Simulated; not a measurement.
C2H4Al at 9 levels of theory: results, times and hardware

C2H4Al has 7 atoms, and is taken here as neutral and with spin multiplicity 2. A run at the CCSD(T)/def2-TZVPP level (160 basis functions) needed 16 s, on 2 threads of an AMD EPYC 9R45 (Zen 5).

Neighbour distances: Al–C 1.95 Å, C–C 1.34 Å, Al–H 1.61 Å, C–H 1.09 Å. Single points, run with an electronic-structure code. Settings: def2-TZVPP (160 functions); unrestricted. Hardware for each run: 2 threads of an AMD EPYC 9R45 (Zen 5).

Method     Energy (hartree)  Correlation energy (hartree)  Wall time  Notes
PBE-D4     −320.75571        –                             1.2 s
r²SCAN-D4  −320.92276        –                             1.8 s
B3LYP-D4   −321.03729        –                             1.1 s
PBE0-D4    −320.78831        –                             1.2 s
ωB97M-V    −320.93480        –                             3.3 s
CCSD(T)    −320.38429        −0.43049                      16 s       7 frozen orbitals

No ratio to PBE-D4 is drawn for the higher levels, because of different settings or searches for a lower state.

Another geometry was used too. Neighbour distances: Al–C 1.96 Å, C–C 1.35 Å, Al–H 1.61 Å, C–H 1.10 Å. Single points, run with an electronic-structure code. Settings: def2-TZVP (123 functions); unrestricted. Each run used 1 thread of an Arm Neoverse V1.

Method  Energy (hartree)  Correlation energy (hartree)  Wall time  Notes
PBE     −320.75018        –                             5.1 s
HF      −319.95150        –                             6.3 s
MP2     −320.31877        −0.36727                      5.1 s      7 frozen orbitals

No ratio to PBE is drawn for MP2, because of searches for a lower state.

The CCSD(T)/def2-TZVPP run was launched with:
    dft run in.yaml --threads 2 --pin off --events-out ev --progress --plain --max-ram 4352MiB

Times are wall-clock times, each measured once on a shared host, where other jobs can slow it. The times of the program are those of a development build of December 2026. Unless noted, its times include a search for a lower state from other starts. Results belong to these settings; their convergence is not shown here.
